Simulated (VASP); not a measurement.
# Cs2ICl6: results and run times by method

The system is a crystal of composition Cs2ICl6. A run at the r²SCAN level (9 atoms, 6×6×6 k mesh) needed 12 min in VASP, with 1 MPI rank on an Intel Xeon.

Starting cell: 9 atoms, space group Fm-3m, edges of 7.418 Å, angles of 60°, 32.07 Å³ per atom. Relaxation of cell and atoms, computed with VASP 6.6.1. Settings: plane waves to 500 eV with PAW (Cl, Cs_sv, I); a 6×6×6 k mesh; no spin polarisation. PBE took 15 min with 1 MPI rank on an Intel Xeon. Result: relaxed volume 35.05 Å³/atom, no gap.

Another cell: 9 atoms, space group Fm-3m, edges of 7.368 Å, angles of 60°, 31.43 Å³ per atom. Single point with forces, stress and fields on a grid, computed with VASP 6.6.1. Settings: plane waves to 550 eV with PAW (Cl, Cs_sv, I); a 6×6×6 k mesh; no spin polarisation. r²SCAN took 12 min with 1 MPI rank on an Intel Xeon. Result: no gap, pressure 7.1 GPa, largest force 2.738 eV/Å.

The forces show that the atoms are well away from equilibrium. The time of r²SCAN includes a first step with PBE, which took 3.0 min.

Each step of the r²SCAN run was launched with `mpirun -np 1 vasp_std > vasp.out`.

Each time is the wall time of a single run on a host shared with other jobs, which makes it rough. The results hold for the settings shown, and need not be converged.
